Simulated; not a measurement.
CH7BO2Si: results and run times by method

CH7BO2Si (SMILES BOC(O)[SiH3]) has 12 atoms, and is taken here as neutral and with spin multiplicity 1. A run at the CCSD(T)/def2-TZVPP level (264 basis functions) needed 3.0 min, on 4 threads of an Arm Neoverse V1. Every run below took under five minutes.

Neighbour distances include: Si–C 1.91 Å, C–O 1.39 to 1.43 Å, B–O 1.34 Å, Si–H 1.48 to 1.49 Å. Single points, computed with an electronic-structure code. Each run used 4 threads of an Arm Neoverse V1.

Method     Basis                       Energy (hartree)  Correlation energy (hartree)  HOMO–LUMO gap (eV)  Dipole (D)  Wall time  Notes
BLYP-D4    def2-TZVPP (264 functions)  −507.16402        –                             5.35                –           2.3 s
revPBE-D4  def2-TZVPP (264 functions)  −507.10367        –                             5.36                –           2.2 s
B97M-V     def2-TZVPP (264 functions)  −507.09893        –                             5.98                –           10 s
r²SCAN-D4  def2-TZVPP (264 functions)  −507.06770        –                             5.97                1.54        4.8 s      also forces
HSE06-D4   def2-TZVPP (264 functions)  −506.82795        –                             6.95                –           3.3 s
LC-ωPBE    def2-TZVPP (264 functions)  −506.98831        –                             12.76               –           2.6 s
PBE0-D4    def2-TZVPP (264 functions)  −506.84633        –                             7.73                –           2.9 s
B2PLYP     def2-TZVPP (264 functions)  −506.92949        –                             –                   –           5.5 s      9 frozen orbitals
MP2        def2-QZVPP (508 functions)  −506.35850        −0.93918                      –                   –           24 s       9 frozen orbitals
RPA@PBE    def2-TZVPP (264 functions)  −506.79307        −1.45804                      –                   –           5.5 s      9 frozen orbitals
CCSD(T)    def2-TZVPP (264 functions)  −506.35290        −0.95310                      –                   –           3.0 min    9 frozen orbitals

With matching settings and hardware, B2PLYP/def2-TZVPP took about 2.4 times as long as BLYP-D4/def2-TZVPP, RPA@PBE/def2-TZVPP about 2.4 times and CCSD(T)/def2-TZVPP about 80 times. No ratio to BLYP-D4/def2-TZVPP is drawn for r²SCAN-D4/def2-TZVPP or MP2/def2-QZVPP, since the runs differ in settings.

The CCSD(T)/def2-TZVPP run was launched with:
    dft run in.yaml --threads 4 --pin off --events-out ev --progress --plain --max-ram 10444MiB

Each time is the wall time of a single run on a shared host, where other jobs can slow it. The program was a development build of December 2026, and later builds may differ in speed. Unless noted, its times include a search for a lower state from other starts. The results hold for the settings shown, and need not be converged.
